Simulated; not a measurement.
# What HF and r²SCAN cost for Si2N2H7

Si2N2H7 (SMILES N[SiH]1[NH2+][SiH2]1) has 11 atoms, and is taken here with a charge of +1 and with spin multiplicity 1. A run at the r²SCAN-D4/def2-SVP level (99 basis functions) needed 1.6 s, on 2 threads of an Intel Xeon Platinum 8259CL (Cascade Lake).

Neighbour distances: Si–Si 2.29 Å, Si–N 1.70 to 1.94 Å, Si–H 1.45 to 1.46 Å, N–H 1.01 to 1.02 Å. Single points, run with an electronic-structure code. Each one ran with 2 threads of an Intel Xeon Platinum 8259CL (Cascade Lake).
- r²SCAN-D4 (def2-SVP, 99 functions; no search from other starts): 1.6 s; energy −692.09680 hartree, HOMO–LUMO gap 4.64 eV
- HF (STO-3G, 35 functions): 0.22 s; energy −682.64116 hartree

No cost ratio is given, since the runs differ in settings.

The r²SCAN-D4/def2-SVP run was launched with `dft run input.yaml --threads 2 --pin off --max-ram 4350MiB --events-out events.jsonl --progress --plain --runs-dir runs`.

Each time is the wall time of a single run on a shared host, where other jobs can slow it. The times of the program are those of a development build of December 2026. Unless noted, its times include a search for a lower state from other starts. Results belong to these settings; their convergence is not shown here.
